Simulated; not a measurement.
What HF and r²SCAN cost for C2H5AlLi

C2H5AlLi has 9 atoms, and is taken here with a charge of +1 and with spin multiplicity 1. A run at the r²SCAN-D4/def2-SVP level (80 basis functions) finished in 2.3 s, on 1 thread of an Arm Neoverse V2. Every run below took under ten seconds.

Neighbour distances include: Li–Al 2.67 Å, C–C 1.33 Å, Li–C 2.26 to 2.27 Å, Al–H 1.56 Å. Single points, run with an electronic-structure code. Each one ran with 1 thread of an Arm Neoverse V2.

Method     Basis                    Energy (hartree)  Wall time  Notes
r²SCAN-D4  def2-SVP (80 functions)  −328.66825        2.3 s      no search from other starts
HF         STO-3G (29 functions)    −323.94197        0.12 s

No cost ratio is given, since the runs differ in settings.

The r²SCAN-D4/def2-SVP run was launched with:
    dft run input.yaml --threads 1 --pin off --max-ram 2610MiB --events-out events.jsonl --progress --plain --runs-dir runs

Times are wall-clock times, each measured once on a shared host, where other jobs can slow it. The program was a development build of December 2026, and later builds may differ in speed. Unless noted, its times include a search for a lower state from other starts. The results hold for the settings shown, and need not be converged.
